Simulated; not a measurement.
# Timings for BSi2H4OF: LDA, CCSD(T) and more

BSi2H4OF (SMILES F[Si]1([SiH3])BO1) has 9 atoms, and is taken here as neutral and with spin multiplicity 1. A run at the CCSD(T)/def2-TZVPP level (233 basis functions) finished in 54 s, on 4 threads of an Intel Xeon Platinum 8259CL (Cascade Lake). Every run below took under a minute.

Neighbour distances include: Si–Si 2.33 Å, Si–F 1.60 Å, Si–O 1.74 Å, B–Si 1.89 Å. Single points, computed with an electronic-structure code. Hardware for each run: 4 threads of an Intel Xeon Platinum 8259CL (Cascade Lake).

| Method | Basis | Energy (hartree) | Correlation energy (hartree) | HOMO–LUMO gap (eV) | Dipole (D) | Wall time | Notes |
| --- | --- | --- | --- | --- | --- | --- | --- |
| LDA | def2-TZVPP (233 functions) | −777.70435 | – | 3.46 | – | 1.1 s |  |
| BLYP-D4 | def2-TZVPP (233 functions) | −781.47217 | – | 3.62 | – | 1.7 s |  |
| B97M-V | def2-TZVPP (233 functions) | −781.29851 | – | 4.05 | – | 6.5 s |  |
| r²SCAN-D4 | def2-TZVPP (233 functions) | −781.34767 | – | 4.04 | 1.48 | 3.6 s | also forces |
| HSE06-D4 | def2-TZVPP (233 functions) | −781.01772 | – | 4.91 | – | 2.9 s |  |
| PBE0-D4 | def2-TZVPP (233 functions) | −781.04042 | – | 5.69 | – | 2.5 s |  |
| ωB97X-V | def2-TZVPP (233 functions) | −781.33507 | – | 10.12 | – | 6.5 s |  |
| B2PLYP | def2-TZVPP (233 functions) | −781.12563 | – | – | – | 4.5 s | 13 frozen orbitals |
| MP2 | def2-QZVPP (431 functions) | −780.27690 | −0.88183 | – | – | 15 s | 13 frozen orbitals |
| RPA@PBE | def2-TZVPP (233 functions) | −780.64149 | −1.34485 | – | – | 3.6 s | 13 frozen orbitals |
| CCSD(T) | def2-TZVPP (233 functions) | −780.25124 | −0.88390 | – | – | 54 s | 13 frozen orbitals |

On like hardware and at like settings, B2PLYP/def2-TZVPP took about 3.9 times as long as LDA/def2-TZVPP, RPA@PBE/def2-TZVPP about 3.1 times and CCSD(T)/def2-TZVPP about 47 times. No ratio to LDA/def2-TZVPP is drawn for r²SCAN-D4/def2-TZVPP or MP2/def2-QZVPP, since the runs differ in settings.

The CCSD(T)/def2-TZVPP run was launched with `dft run in.yaml --threads 4 --pin off --events-out ev --progress --plain --max-ram 10444MiB`.

Times are wall-clock times, each measured once on a host shared with other jobs, which makes it rough. The times of the program are those of a development build of December 2026. Unless noted, its times include a search for a lower state from other starts. The results hold for the settings shown, and need not be converged.
